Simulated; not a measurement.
# ZnSi2HO: results and run times by method

ZnSi2HO has 5 atoms, and is taken here with a charge of −1 and with spin multiplicity 1. A run at the r²SCAN-D4/def2-SVPD level (113 basis functions) finished in 2.2 s, on 2 threads of an Arm Neoverse V1. Every run below took under ten seconds.

Neighbour distances: Zn–Si 2.31 Å, Si–Si 2.18 Å, Si–O 1.53 Å, Si–H 1.55 Å. Single points, run with an electronic-structure code. Each one ran with 2 threads of an Arm Neoverse V1.

| Method | Basis | Energy (hartree) | Wall time | Notes |
| --- | --- | --- | --- | --- |
| r²SCAN-D4 | def2-SVPD (113 functions) | −2433.62708 | 2.2 s | no search from other starts |
| HF | STO-3G (42 functions) | −2402.64400 | 1.6 s |  |

No ratio is drawn from the two times, since the runs differ in settings.

The r²SCAN-D4/def2-SVPD run was launched with `dft run input.yaml --threads 2 --pin off --max-ram 4350MiB --events-out events.jsonl --progress --plain --runs-dir runs`.

Times are wall-clock times, each measured once on a shared host, where other jobs can slow it. The program was a development build of December 2026, and later builds may differ in speed. Unless noted, its times include a search for a lower state from other starts. Results belong to these settings; their convergence is not shown here.
